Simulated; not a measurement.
Timings for C3H7AlClN: HF and r²SCAN

C3H7AlClN (SMILES [CH2-][C+]1[Cl+][AlH2-][N]1C) has 13 atoms, and is taken here as neutral and with spin multiplicity 1. A run at the r²SCAN-D4/def2-SVP level (127 basis functions) needed 4.5 s, on 2 threads of an Intel Xeon at 2.7 GHz. Every run below took under ten seconds.

Neighbour distances include: Al–Cl 2.26 Å, C–Cl 1.76 Å, Al–N 1.86 Å, C–N 1.37 to 1.45 Å. Single points, computed with an electronic-structure code. Each one ran with 2 threads of an Intel Xeon at 2.7 GHz.

Method     Basis                     Energy (hartree)  Wall time  Notes
r²SCAN-D4  def2-SVP (127 functions)  −875.39118        4.5 s      no search from other starts
HF         STO-3G (45 functions)     −863.61398        0.53 s

No ratio is drawn from the two times, since the runs differ in settings.

The r²SCAN-D4/def2-SVP run was launched with:
    dft run input.yaml --threads 2 --pin off --max-ram 4350MiB --events-out events.jsonl --progress --plain --runs-dir runs

Times are wall-clock times, each measured once on a shared host, where other jobs can slow it. The program was a development build of December 2026, and later builds may differ in speed. Unless noted, its times include a search for a lower state from other starts. The results hold for the settings shown, and need not be converged.
